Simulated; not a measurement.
# The cost of calculations on CH10B2Si2

CH10B2Si2 (SMILES BC([SiH3])B[SiH3]) has 15 atoms, and is taken here as neutral and with spin multiplicity 1. A geometry optimisation at the B3LYP-D4/def2-SVP level (128 basis functions) took 2.4 min, on 2 threads of an Intel Xeon Platinum 8259CL (Cascade Lake). Every run below took under five minutes.

Neighbour distances at the start include: Si–C 1.85 Å, B–Si 1.93 Å, B–C 1.55 to 1.61 Å, Si–H 1.43 to 1.54 Å. Geometry optimisations, computed with an electronic-structure code.
- PBE-D4 (def2-SVP, 128 functions): 37 s on 4 threads of an Arm Neoverse V2; energy −672.05053 hartree, dipole 1.76 D
- revPBE (STO-3G, 43 functions; no search from other starts): 60 s on 1 thread of an Arm Neoverse V2; energy −664.82887 hartree, dipole 1.44 D
- B3LYP-D4 (def2-SVP, 128 functions): 2.4 min on 2 threads of an Intel Xeon Platinum 8259CL (Cascade Lake); energy −672.58329 hartree, dipole 1.39 D

No ratio to PBE-D4/def2-SVP is drawn for B3LYP-D4/def2-SVP, since the runs differ in hardware and settings.

The B3LYP-D4/def2-SVP run was launched with `dft run input.yaml --threads 2 --pin off --max-ram 3072MiB --backend cpu --events-out ev --progress --plain --runs-dir out`.

Times are wall-clock times, each measured once on a shared host, where other jobs can slow it. The times of the program are those of a development build of December 2026. Unless noted, its times include a search for a lower state from other starts. The results hold for the settings shown, and need not be converged.
